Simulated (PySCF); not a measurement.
# The cost of calculations on C3H11FOSi2

C3H11FOSi2 (SMILES C[Si](C)(CF)O[SiH3]) has 18 atoms, and is taken here as neutral and with spin multiplicity 1. An NMR calculation at the PBE0/pcSseg-1 level (188 basis functions) finished in 31 s in PySCF, on 1 thread of an Arm Neoverse V1. Every run below took under a minute.

Neighbour distances include: Si–O 1.66 to 1.67 Å, Si–C 1.86 to 1.90 Å, C–F 1.39 Å, Si–H 1.49 Å. NMR calculations, run with PySCF 2.14.0 (with in-house routines). Settings: pcSseg-1 (188 functions); density fitting. Hardware for each run: 1 thread of an Arm Neoverse V1.
- KT2: 39 s; mean C shielding 158.6 ppm, mean H shielding 28.88 ppm, HOMO–LUMO gap 6.03 eV
- PBE0 (continuum solvent, benzene; also field gradients): 31 s; mean C shielding 159.9 ppm, mean H shielding 28.99 ppm, HOMO–LUMO gap 8.43 eV

No ratio is drawn from the two times, since the runs differ in settings.

Each time is the wall time of a single run on a shared host, where other jobs can slow it. The results hold for the settings shown, and need not be converged.
